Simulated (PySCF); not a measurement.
# C3H16Si4 at 2 levels of theory: results, times and hardware

C3H16Si4 (SMILES CC(C)[Si]([SiH3])([SiH3])[SiH3]) has 23 atoms, and is taken here as neutral and with spin multiplicity 1. An NMR calculation at the PBE0/pcSseg-1 level (227 basis functions) finished in 91 s in PySCF, on 1 thread of an Arm Neoverse N1. Every run below took under five minutes.

Neighbour distances include: Si–Si 2.35 Å, Si–C 1.92 Å, C–C 1.53 Å, Si–H 1.50 Å. NMR calculations, computed with PySCF 2.14.0 (with in-house routines). Settings: pcSseg-1 (227 functions); density fitting. Each one ran with 1 thread of an Arm Neoverse N1.

| Method | Mean C shielding (ppm) | Mean H shielding (ppm) | HOMO–LUMO gap (eV) | Wall time | Notes |
| --- | --- | --- | --- | --- | --- |
| KT3 | 160.2 | 28.81 | 5.72 | 1.7 min |  |
| PBE0 | 164.6 | 28.73 | 7.49 | 91 s | continuum solvent, water |

No cost ratio is given, since the runs differ in settings.

Times are wall-clock times, each measured once on a shared host, where other jobs can slow it. Results belong to these settings; their convergence is not shown here.
